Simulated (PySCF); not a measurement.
The cost of calculations on C2H6BF2

C2H6BF2 (SMILES C[B-](C)(F)F) has 11 atoms, and is taken here with a charge of −1 and with spin multiplicity 1. An NMR calculation at the PBE0/pcSseg-1 level (115 basis functions) needed 4.7 s in PySCF, on 1 thread of an Arm Neoverse V2.

Neighbour distances: B–F 1.45 Å, B–C 1.63 Å, C–H 1.11 Å. NMR calculation, computed with PySCF 2.14.0 (with in-house routines). Settings: pcSseg-1 (115 functions); density fitting. PBE0 took 4.7 s on 1 thread of an Arm Neoverse V2. Result: mean C shielding 175.5 ppm, mean H shielding 32.15 ppm, HOMO–LUMO gap 8.01 eV.

The geometry is the same as above. Single point, computed with PySCF 2.14.0 (with in-house routines). Settings: ma-def2-SVP (120 functions); density fitting; continuum solvent, water. ωB97X-D3(BJ) took 2.9 s on 1 thread of an Arm Neoverse V2. Result: energy −304.49784 hartree, HOMO–LUMO gap 10.50 eV.

Times are wall-clock times, each measured once on a host shared with other jobs, which makes it rough. Results belong to these settings; their convergence is not shown here.
